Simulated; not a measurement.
# How long does HSE06 take for Mo23CuS48?

The system is a supercell of composition Mo23CuS48 with a charge of −3 per cell. A run at the HSE06 level (72 atoms, 1×1×1 shifted k mesh) took 24 s, on one NVIDIA H100 GPU and 4 threads of an AMD EPYC 7R13 (Zen 3), building on an earlier run. Every run below took under a minute.

Cell: 72 atoms, edges of 10.816, 10.816 and 12.083 Å, angles of 90°, 90° and 120°, 17.00 Å³ per atom. Single points with forces, run with an electronic-structure code. Settings: no spin polarisation. Each run used one NVIDIA H100 GPU and 4 threads of an AMD EPYC 7R13 (Zen 3).

| Method | Basis | k mesh | Gap (eV) | Largest force (eV/Å) | Wall time | Notes |
| --- | --- | --- | --- | --- | --- | --- |
| PBE | PAW (an earlier set), 420 eV | 2×2×2 shifted | 0.01 | 0.263 | 8.8 s | started from an earlier run; also populations and analysis of states |
| r²SCAN | PAW (an earlier set), 500 eV | 1×1×1 shifted | 0.16 | 0.267 | 3.8 s |  |
| HSE06 | PAW (an earlier set), 420 eV | 1×1×1 shifted | 0.57 | 0.621 | 24 s | started from an earlier run; also populations and analysis of states |

No ratio to PBE is drawn for r²SCAN or HSE06, since the runs differ in settings.

Each time is the wall time of a single run on a shared host, where other jobs can slow it. Other jobs may have used the GPU too. The program was a development build of December 2026, and later builds may differ in speed. Gaps lie between the cell's highest filled and lowest empty level on the k mesh. Results belong to these settings; their convergence is not shown here.
